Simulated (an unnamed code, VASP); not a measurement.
# HgZnO2 at 3 levels of theory: results, times and hardware

The system is a crystal of composition HgZnO2. A run at the HSE06 level (4 atoms, 6×6×4 k mesh) finished in 93 min in VASP, with 4 MPI ranks on an Intel Xeon Platinum 8259CL (Cascade Lake).

Cell: 4 atoms, space group P-4m2, edges of 3.326, 3.326 and 5.193 Å, angles of 90°, 14.37 Å³ per atom. Single points with forces and stress, run with VASP 6.6.1. Settings: plane waves to 520 eV with PAW (Hg, O, Zn); no spin polarisation.

| Method | k mesh | Gap (eV) | Pressure (GPa) | Largest force (eV/Å) | Wall time | Hardware |
| --- | --- | --- | --- | --- | --- | --- |
| PBE | 8×8×6 | none | 6.0 | 0.011 | 54 s | 1 MPI rank, AMD EPYC 9R45 (Zen 5) |
| r²SCAN | 8×8×6 | none | 1.3 | 0.064 | 3.1 min | 1 MPI rank, AMD EPYC 9R45 (Zen 5) |
| HSE06 | 6×6×4 | 0.27 | 1.6 | 0.351 | 93 min | 4 MPI ranks, Intel Xeon Platinum 8259CL (Cascade Lake) |

With matching settings and hardware, r²SCAN took about 3.4 times as long as PBE. No ratio to PBE is drawn for HSE06, since the runs differ in hardware and settings. The times of r²SCAN and HSE06 include a first step with PBE, which took 41 s and 22 s.

The cell is the same as above. Single points with forces and stress, computed with the unnamed code. Settings: no spin polarisation.

| Method | Basis | k mesh | Gap (eV) | Pressure (GPa) | Largest force (eV/Å) | Hardware | Notes |
| --- | --- | --- | --- | --- | --- | --- | --- |
| PBE | PAW, 420 eV | 6×6×4 | none | 4.9 | 0.017 | 4 threads, Arm Neoverse N1 |  |
| r²SCAN | PAW, 500 eV | 6×6×4 | none | 0.0 | 0.001 | 2 threads, Arm Neoverse V1 |  |
| HSE06 | PAW, 420 eV | 4×4×2 | 0.32 | 0.4 | 0.379 | 4 threads, Arm Neoverse N1 | also fields on a grid |

No ratio to PBE is drawn for r²SCAN or HSE06, since the runs differ in hardware or settings.

Starting cell: 4 atoms, space group P-4m2, edges of 3.394, 3.394 and 5.215 Å, angles of 90°, 15.02 Å³ per atom. Relaxation of cell and atoms, run with VASP 6.6.1. Settings: plane waves to 660 eV with PAW (Hg, O, Zn); an 8×8×4 k mesh; no spin polarisation. r²SCAN took 30 min with 1 MPI rank on an AMD EPYC (Zen 5). Result: relaxed volume 14.49 Å³/atom, no gap.

The time of r²SCAN includes a first relaxation with PBE, which took 2.7 min.

Each step of the HSE06 (VASP) run was launched with `mpirun -np 4 vasp_std > vasp.out`.

Each time is the wall time of a single run on a shared host, where other jobs can slow it. Gaps are read on the k mesh, which can miss the band edges. Results belong to these settings; their convergence is not shown here.
